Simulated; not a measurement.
# The cost of calculations on KNa2

The system is a crystal of composition KNa2. A relaxation of cell and atoms at the r²SCAN level (12 atoms, 3×3×2 k mesh) took 4.2 min, on 2 threads of an AMD EPYC 7R43 (Zen 3). Every run below took under ten minutes.

Starting cell: 12 atoms, space group P6_3/mmc, edges of 7.490, 7.490 and 12.290 Å, angles of 90°, 90° and 120°, 49.76 Å³ per atom. Relaxations of cell and atoms, computed with an electronic-structure code. Settings: a 3×3×2 k mesh; no spin polarisation.
- PBE (plane waves to 420 eV with PAW): 6.6 min on 1 thread of an Intel Xeon at 2.5 GHz (Skylake/Cascade Lake); relaxed volume 48.07 Å³/atom, no gap
- r²SCAN (plane waves to 500 eV with PAW): 4.2 min on 2 threads of an AMD EPYC 7R43 (Zen 3); relaxed volume 49.13 Å³/atom, no gap

No ratio is drawn from the two times, since the runs differ in hardware and settings.

The r²SCAN run was launched with `dft run input.yaml --threads 2 --pin off --max-ram 5120MiB --backend cpu --events-out ev --progress --plain --runs-dir out`.

Each time is the wall time of a single run on a shared host, where other jobs can slow it. The program was a development build of December 2026, and later builds may differ in speed. The results hold for the settings shown, and need not be converged.
